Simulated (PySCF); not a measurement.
# What revPBE and B3LYP cost for C3H5BrF2O

C3H5BrF2O (SMILES COC(F)(F)CBr) has 12 atoms, and is taken here as neutral and with spin multiplicity 1. A run at the B3LYP/def2-SVP level (141 basis functions) needed 11 s in PySCF, on 1 thread of an Intel Xeon Platinum 8375C (Ice Lake). Every run below took under a minute.

Neighbour distances include: C–Br 1.92 Å, C–F 1.37 to 1.38 Å, C–O 1.33 to 1.43 Å, C–C 1.52 Å. Single points, run with PySCF 2.14.0 (with in-house routines). Settings: density fitting. Hardware for each run: 1 thread of an Intel Xeon Platinum 8375C (Ice Lake).

| Method | Basis | Energy (hartree) | HOMO–LUMO gap (eV) | Dipole (D) | Wall time | Notes |
| --- | --- | --- | --- | --- | --- | --- |
| revPBE | pcseg-1 (136 functions) | −2965.67559 | 5.68 | 1.45 | 19 s |  |
| B3LYP | def2-SVP (141 functions) | −2965.81736 | 7.71 | 1.67 | 11 s | continuum solvent, acetone |

No ratio is drawn from the two times, since the runs differ in settings.

Each time is the wall time of a single run on a host shared with other jobs, which makes it rough. The results hold for the settings shown, and need not be converged.
